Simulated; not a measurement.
# Timings for CCl2I: PBE, CCSD(T) and more

CCl2I has 4 atoms, and is taken here with a charge of +1 and with spin multiplicity 1. A run at the CCSD(T)/def2-TZVPP level (165 basis functions) took 84 s, on 2 threads of an AMD EPYC 7R13 (Zen 3). Every run below took under five minutes.

Neighbour distances: I–Cl 2.44 Å, C–Cl 1.61 to 1.67 Å. Single points, run with an electronic-structure code. Settings: def2-TZVPP (165 functions); core potential. Each one ran with 2 threads of an AMD EPYC 7R13 (Zen 3).

| Method | Energy (hartree) | Correlation energy (hartree) | HOMO–LUMO gap (eV) | Wall time | Notes |
| --- | --- | --- | --- | --- | --- |
| PBE-D4 | −1255.39812 | – | – | 2.0 s |  |
| r²SCAN-D4 | −1255.84426 | – | – | 4.4 s |  |
| B3LYP-D4 | −1255.93398 | – | – | 3.6 s |  |
| PBE0-D4 | −1255.47058 | – | 3.61 | 3.9 s |  |
| ωB97M-V | −1255.72037 | – | – | 11 s |  |
| CCSD(T) | −1254.16547 | −1.06297 | – | 84 s | 15 frozen orbitals |

With matching settings and hardware, r²SCAN-D4 took about 2.2 times as long as PBE-D4, ωB97M-V about 5.4 times and CCSD(T) about 43 times.

The CCSD(T) run was launched with `dft run in.yaml --threads 2 --pin off --events-out ev --progress --plain --max-ram 4352MiB`.

Each time is the wall time of a single run on a host shared with other jobs, which makes it rough. The times of the program are those of a development build of December 2026. Unless noted, its times include a search for a lower state from other starts. Results belong to these settings; their convergence is not shown here.
